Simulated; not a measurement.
# The cost of calculations on C2HF2N

C2HF2N has 6 atoms, and is taken here with a charge of −1 and with spin multiplicity 2. A run at the PBE0/def2-TZVPD level (200 basis functions) took 6.0 s, on 2 threads of an Arm Neoverse V2. Every run below took under ten seconds.

Neighbour distances: C–F 1.34 Å, C–N 1.15 Å, C–C 1.48 Å, C–H 1.10 Å. Single point, run with an electronic-structure code. Settings: def2-TZVPD (200 functions); unrestricted; no search from other starts. PBE0 took 6.0 s on 2 threads of an Arm Neoverse V2. Result: energy −330.97699 hartree.

Another geometry was used too. Neighbour distances: C–F 1.34 Å, C–N 1.15 Å, C–C 1.48 Å, C–H 1.09 Å. Single point, run with an electronic-structure code. Settings: def2-mTZVP (98 functions); unrestricted. B3LYP took 7.0 s on 4 threads of an Intel Xeon Platinum 8488C (Sapphire Rapids). Result: energy −331.28247 hartree.

The PBE0/def2-TZVPD run was launched with `dft run input.yaml --threads 2 --pin off --max-ram 5220MiB --events-out events.jsonl --progress --plain --runs-dir runs`.

Each time is the wall time of a single run on a shared host, where other jobs can slow it. The times of the program are those of a development build of December 2026. Unless noted, its times include a search for a lower state from other starts. Results belong to these settings; their convergence is not shown here.
